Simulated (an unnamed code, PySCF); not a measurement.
How long does CCSD(T) take for C4H8F3P?

C4H8F3P (SMILES CPCCC(F)(F)F) has 16 atoms, and is taken here as neutral and with spin multiplicity 1. A run at the CCSD(T)/def2-SVP level (156 basis functions) finished in 56 s in the unnamed code, on 4 threads of an Arm Neoverse V1.

Neighbour distances include: C–P 1.87 to 1.89 Å, C–F 1.34 to 1.35 Å, C–C 1.51 to 1.53 Å, P–H 1.43 Å. Single points, run with the unnamed code. Each one ran with 4 threads of an Arm Neoverse V1.

Method   Basis                       Energy (hartree)  Correlation energy (hartree)  Wall time  Notes
MP2      def2-TZVPP (371 functions)  −796.98413        −1.58024                      11 s       12 frozen orbitals
CCSD(T)  def2-SVP (156 functions)    −796.06994        −1.33127                      56 s       12 frozen orbitals

No ratio is drawn from the two times, since the runs differ in settings.

Another geometry was used too. Neighbour distances include: C–P 1.85 to 1.87 Å, C–F 1.34 Å, C–C 1.51 to 1.53 Å, P–H 1.40 Å. NMR calculation with field gradients, computed with PySCF 2.14.0 (with in-house routines). Settings: pcSseg-1 (183 functions); density fitting; PBE0. Result: mean C shielding 135.6 ppm, mean H shielding 29.85 ppm, HOMO–LUMO gap 7.77 eV.

Another geometry was used too. Neighbour distances include: C–P 1.85 to 1.88 Å, C–F 1.34 to 1.35 Å, C–C 1.51 to 1.53 Å, P–H 1.40 Å. Single point, computed with the unnamed code. Settings: def2-SVP (156 functions); no search from other starts. r²SCAN-D4 took 2.2 s on 4 threads of an Arm Neoverse V1. Result: energy −797.43952 hartree.

The CCSD(T)/def2-SVP run was launched with:
    dft run input.yaml --threads 4 --pin off --max-ram 7830MiB --events-out events.jsonl --progress --plain --runs-dir runs

Each time is the wall time of a single run on a host shared with other jobs, which makes it rough. The times of the unnamed code are those of a development build of December 2026. Unless noted, its times include a search for a lower state from other starts. The results hold for the settings shown, and need not be converged.
